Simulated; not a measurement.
Timings for C3H10N2O2W: LDA, CCSD(T) and more

C3H10N2O2W has 18 atoms, and is taken here as neutral and with spin multiplicity 1. A run at the CCSD(T)/def2-TZVPP level (413 basis functions) finished in 44 s, on one NVIDIA H100 GPU and 4 threads of an AMD EPYC 7R13 (Zen 3).

Neighbour distances include: W–O 1.72 to 1.91 Å, W–N 1.75 to 1.94 Å, W–C 2.92 Å, C–N 1.42 to 1.45 Å. Single points, run with an electronic-structure code. Settings: core potential. Hardware for each run: one NVIDIA H100 GPU and 4 threads of an AMD EPYC 7R13 (Zen 3).

Method      Basis                       Energy (hartree)  Correlation energy (hartree)  HOMO–LUMO gap (eV)  Dipole (D)  Wall time  Notes
LDA         def2-TZVPP (413 functions)  −444.53101        –                             4.15                –           9.5 s
BLYP-D4     def2-TZVPP (413 functions)  −447.62200        –                             4.20                –           6.0 s
B97M-V      def2-TZVPP (413 functions)  −447.64402        –                             4.73                –           9.1 s
r²SCAN-D4   def2-TZVPP (413 functions)  −447.54884        –                             4.57                3.56        8.5 s      also forces
HSE06-D4    def2-TZVPP (413 functions)  −447.24823        –                             5.53                –           7.5 s
PBE0-D4     def2-TZVPP (413 functions)  −447.26884        –                             6.31                –           7.0 s
r²SCAN0-D4  def2-TZVPP (413 functions)  −447.41781        –                             6.56                –           8.0 s
PBE-QIDH    def2-TZVPP (413 functions)  −447.10893        –                             –                   –           7.0 s      7 frozen orbitals
MP2         def2-QZVPP (780 functions)  −446.83070        −2.11185                      –                   –           10 s       7 frozen orbitals
RPA@PBE     def2-TZVPP (413 functions)  −447.51984        −2.93538                      –                   –           11 s       7 frozen orbitals
CCSD(T)     def2-TZVPP (413 functions)  −446.72574        −2.02562                      –                   –           44 s       7 frozen orbitals

No ratio to LDA/def2-TZVPP is drawn for the higher levels, because of different settings or a GPU on a shared host. A busy host probably lengthened the run of RPA@PBE/def2-TZVPP.

The CCSD(T)/def2-TZVPP run was launched with:
    dft run in.yaml --threads 4 --pin off --events-out ev --progress --plain --max-ram 66560MiB --backend cuda --devices 0, --max-vram 37GiB

Times are wall-clock times, each measured once on a shared host, where other jobs can slow it. Other jobs may have used the GPU too. The times of the program are those of a development build of December 2026. Unless noted, its times include a search for a lower state from other starts. Results belong to these settings; their convergence is not shown here.
